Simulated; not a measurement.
# How long does CCSD(T) take for C2H9BSSi?

C2H9BSSi has 14 atoms, and is taken here as neutral and with spin multiplicity 1. A run at the CCSD(T)/def2-TZVPP level (303 basis functions) finished in 7.9 min, on 4 threads of an AMD EPYC 9R14 (Zen 4). Every run below took under ten minutes.

Neighbour distances include: C–S 1.80 to 1.83 Å, B–S 1.99 Å, B–Si 2.01 Å, B–C 1.57 Å. Single points, run with an electronic-structure code. Each run used 4 threads of an AMD EPYC 9R14 (Zen 4).

| Method | Basis | Energy (hartree) | Correlation energy (hartree) | HOMO–LUMO gap (eV) | Dipole (D) | Wall time | Notes |
| --- | --- | --- | --- | --- | --- | --- | --- |
| PBE-D4 | def2-TZVPP (303 functions) | −793.73266 | – | 5.40 | 4.14 | 2.9 s | also forces |
| r²SCAN-D4 | def2-TZVPP (303 functions) | −794.08527 | – | 5.92 | 4.15 | 4.6 s | also forces |
| PBE0-D4 | def2-TZVPP (303 functions) | −793.81779 | – | 7.57 | – | 3.6 s |  |
| ωB97M-V | def2-TZVPP (303 functions) | −794.08725 | – | 11.62 | 4.10 | 11 s | also forces |
| ωB97X-V | def2-TZVPP (303 functions) | −794.07269 | – | 12.05 | – | 7.5 s |  |
| B2PLYP | def2-TZVPP (303 functions) | −793.84428 | – | – | – | 7.0 s | 13 frozen orbitals |
| MP2 | def2-QZVPP (581 functions) | −793.00939 | −0.82923 | – | – | 21 s | 13 frozen orbitals |
| CCSD(T) | def2-TZVPP (303 functions) | −793.03382 | −0.87878 | – | – | 7.9 min | 13 frozen orbitals |

At the same numerical settings on the same kind of machine, r²SCAN-D4/def2-TZVPP took about 1.6 times as long as PBE-D4/def2-TZVPP, and ωB97M-V/def2-TZVPP about 3.8 times. No ratio to PBE-D4/def2-TZVPP is drawn for the other higher levels, since the runs differ in settings.

The CCSD(T)/def2-TZVPP run was launched with `dft run in.yaml --threads 4 --pin off --events-out ev --progress --plain --max-ram 10444MiB`.

Times are wall-clock times, each measured once on a shared host, where other jobs can slow it. The times of the program are those of a development build of December 2026. Unless noted, its times include a search for a lower state from other starts. Results belong to these settings; their convergence is not shown here.
